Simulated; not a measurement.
# Timings for Li3Al5: PBE, RPA@PBE and more

Li3Al5 has 8 atoms, and is taken here with a charge of +1 and with spin multiplicity 2. A run at the RPA@PBE/def2-TZVP level (227 basis functions) took 21 s, on 4 threads of an Intel Xeon at 2.5 GHz, building on an earlier run.

Neighbour distances: Al–Al 2.53 to 2.71 Å, Li–Al 2.73 to 3.03 Å. Single points, computed with an electronic-structure code. Settings: def2-TZVP (227 functions); unrestricted; no search from other starts; started from an earlier run. Hardware for each run: 4 threads of an Intel Xeon at 2.5 GHz.

| Method | Energy (hartree) | Correlation energy (hartree) | Wall time | Notes |
| --- | --- | --- | --- | --- |
| PBE-D4 | −1233.88265 | – | 22 s | also forces |
| r²SCAN-D4 | −1234.45222 | – | 86 s |  |
| B3LYP-D4 | −1234.69958 | – | 34 s |  |
| PBE0-D4 | −1233.98531 | – | 47 s |  |
| ωB97X-V | −1234.31817 | – | 3.1 min |  |
| B2PLYP | −1233.97009 | – | 51 s | 25 frozen orbitals |
| RPA@PBE | −1232.62036 | −0.93157 | 21 s | 25 frozen orbitals |

No ratio to PBE-D4 is drawn for the higher levels, since the runs differ in settings. ⟨S²⟩ of the unrestricted determinant reaches 0.90, against 0.75 for a pure spin state.

The RPA@PBE run was launched with `dft run in.yaml --threads 4 --pin off --events-out ev --progress --plain --max-ram 4787MiB`.

Times are wall-clock times, each measured once on a host shared with other jobs, which makes it rough. The program was a development build of December 2026, and later builds may differ in speed. The results hold for the settings shown, and need not be converged.
